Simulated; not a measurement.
# Timings for C3H18B3N3: PBE, PBE0 and more

C3H18B3N3 has 27 atoms, and is taken here as neutral and with spin multiplicity 3, which need not be its ground state. A run at the PBE0-D4/def2-TZVP level (387 basis functions) needed 21 s, on one NVIDIA H100 GPU and 2 threads of an AMD EPYC 7R13 (Zen 3). Every run below took under a minute.

Neighbour distances include: C–N 1.48 Å, B–N 1.58 to 1.59 Å, N–H 1.02 Å, C–H 1.10 Å. Single points, computed with an electronic-structure code. Settings: def2-TZVP (387 functions); unrestricted; no search from other starts. Each one ran with one NVIDIA H100 GPU and 2 threads of an AMD EPYC 7R13 (Zen 3).
- PBE-D4 (started from an earlier run): 15 s; energy −363.49176 hartree
- r²SCAN-D4 (started from an earlier run): 16 s; energy −363.76025 hartree
- PBE0-D4: 21 s; energy −363.53298 hartree

No ratio to PBE-D4 is drawn for r²SCAN-D4 or PBE0-D4, because of different settings or a start from an earlier run.

The PBE0-D4 run was launched with `dft run in.yaml --threads 2 --pin off --events-out ev --progress --plain --max-ram 32768MiB --backend cuda --devices 0, --max-vram 18GiB`.

Each time is the wall time of a single run on a host shared with other jobs, which makes it rough. Other jobs may have used the GPU too. The times of the program are those of a development build of December 2026. The results hold for the settings shown, and need not be converged.
